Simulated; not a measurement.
# CBrClFSi at 2 levels of theory: results, times and hardware

CBrClFSi (SMILES F[Si+]=C(Cl)Br) has 5 atoms, and is taken here with a charge of +1 and with spin multiplicity 3, which need not be its ground state. A run at the PBE0/def2-TZVPD level (223 basis functions) finished in 27 s, on 1 thread of an Arm Neoverse V2. Every run below took under a minute.

Neighbour distances: C–Br 1.83 Å, C–Cl 1.67 Å, Si–F 1.60 Å, Si–C 2.10 Å. Single point, run with an electronic-structure code. Settings: def2-TZVPD (223 functions); unrestricted. PBE0 took 27 s on 1 thread of an Arm Neoverse V2. Result: energy −3460.78760 hartree.

Another geometry was used too. Neighbour distances: C–Br 1.86 Å, C–Cl 1.65 Å, Si–F 1.59 Å, Si–C 1.97 Å. Single point, computed with an electronic-structure code. Settings: def2-SVP (96 functions); unrestricted; no search from other starts. r²SCAN-D4 took 5.7 s on 1 thread of an Arm Neoverse V2. Result: energy −3460.63204 hartree.

The PBE0/def2-TZVPD run was launched with `dft run input.yaml --threads 1 --pin off --max-ram 2610MiB --events-out events.jsonl --progress --plain --runs-dir runs`.

Times are wall-clock times, each measured once on a shared host, where other jobs can slow it. The times of the program are those of a development build of December 2026. Unless noted, its times include a search for a lower state from other starts. The results hold for the settings shown, and need not be converged.
